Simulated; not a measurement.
# ScSi3 at 3 levels of theory: results, times and hardware

The system is a crystal of composition ScSi3. A run at the r²SCAN level (4 atoms, 8×8×8 k mesh) took 4.2 s, on 2 threads of an Arm Neoverse V1. Every run below took under a minute.

Cell: 4 atoms, space group Pm-3m, edges of 3.966 Å, angles of 90°, 15.59 Å³ per atom. Single points with forces, stress and populations, run with an electronic-structure code. Settings: an 8×8×8 k mesh; no spin polarisation. Each one ran with 2 threads of an Arm Neoverse V1.

| Method | Basis | Gap (eV) | Pressure (GPa) | Wall time | Notes |
| --- | --- | --- | --- | --- | --- |
| LDA | PAW, 420 eV | none | −5.3 | 1.7 s |  |
| PBEsol | PAW, 420 eV | none | −3.2 | 1.7 s |  |
| r²SCAN | PAW, 500 eV | none | −1.3 | 4.2 s | also fields on a grid |

No ratio to LDA is drawn for r²SCAN, since the runs differ in settings.

Starting cell: 4 atoms, space group Pm-3m, edges of 3.958 Å, angles of 90°, 15.50 Å³ per atom. Relaxation of cell and atoms, computed with an electronic-structure code. Settings: plane waves to 500 eV with PAW; a 10×10×10 k mesh; no spin polarisation. r²SCAN took 31 s on 1 thread of an Arm Neoverse V2. Result: relaxed volume 15.39 Å³/atom, no gap.

The r²SCAN (single point) run was launched with `dft run input.yaml --threads 2 --pin off --max-ram 2662MiB --backend cpu --events-out ev --progress --plain --runs-dir out`.

Each time is the wall time of a single run on a host shared with other jobs, which makes it rough. The program was a development build of December 2026, and later builds may differ in speed. The results hold for the settings shown, and need not be converged.
